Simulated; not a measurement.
# The cost of calculations on SrGa11O17

The system is a supercell of composition SrGa11O17. A run at the PBE0 level (29 atoms, 1×1×1 shifted k mesh) needed 23 s, on one NVIDIA H100 GPU and 2 threads of an AMD EPYC 7R13 (Zen 3), building on an earlier run.

Cell: 29 atoms, edges of 9.250, 5.877 and 6.416 Å, angles of 103.3°, 103.9° and 90°, 11.34 Å³ per atom. Single points with forces, computed with an electronic-structure code. Settings: plane waves to 420 eV with PAW (an earlier set); a 1×1×1 shifted k mesh; spin-polarised; total moment held; started from an earlier run. Hardware for each run: one NVIDIA H100 GPU and 2 threads of an AMD EPYC 7R13 (Zen 3).
- PBE (also populations, field gradients and analysis of states): 7.5 s; gap 0.93 eV, largest force 0.032 eV/Å, net moment 1.00 μB
- PBE0: 23 s; gap 2.82 eV, largest force 0.403 eV/Å, net moment 1.00 μB

No cost ratio is given, since the runs differ in settings. The gap is 1.89 eV wider with PBE0 than with PBE. At one k point in this cell, the results of PBE0 may be off.

Each time is the wall time of a single run on a shared host, where other jobs can slow it. Other jobs may have used the GPU too. The program was a development build of December 2026, and later builds may differ in speed. With spin, its times can include a search for a lower state. Gaps lie between the cell's highest filled and lowest empty level on the k mesh. The 1×1×1 mesh is coarse, and a denser one would cost more. Results belong to these settings; their convergence is not shown here.
